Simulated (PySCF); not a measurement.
# Timings for CH8BPSi: LDA, PBE0 and more

CH8BPSi (SMILES BP[SiH2]C) has 12 atoms, and is taken here as neutral and with spin multiplicity 1. An NMR calculation at the PBE0/pcSseg-1 level (122 basis functions) finished in 16 s in PySCF, on 1 thread of an Arm Neoverse N1. Every run below took under a minute.

Neighbour distances include: Si–P 2.23 Å, B–P 1.82 Å, Si–C 1.90 Å, P–H 1.38 Å. NMR calculations, run with PySCF 2.14.0 (with in-house routines). Settings: density fitting. Each one ran with 1 thread of an Arm Neoverse N1.
- LDA (def2-TZVPP, 258 functions): 53 s; mean C shielding 189.6 ppm, mean H shielding 27.08 ppm, HOMO–LUMO gap 3.65 eV
- CAM-B3LYP (pcSseg-1, 122 functions; also field gradients): 19 s; mean C shielding 190.0 ppm, mean H shielding 28.06 ppm, HOMO–LUMO gap 8.05 eV
- PBE0 (pcSseg-1, 122 functions; also field gradients): 16 s; mean C shielding 191.4 ppm, mean H shielding 27.91 ppm, HOMO–LUMO gap 5.74 eV

No ratio to LDA/def2-TZVPP is drawn for CAM-B3LYP/pcSseg-1 or PBE0/pcSseg-1, since the runs differ in settings.

Each time is the wall time of a single run on a host shared with other jobs, which makes it rough. The results hold for the settings shown, and need not be converged.
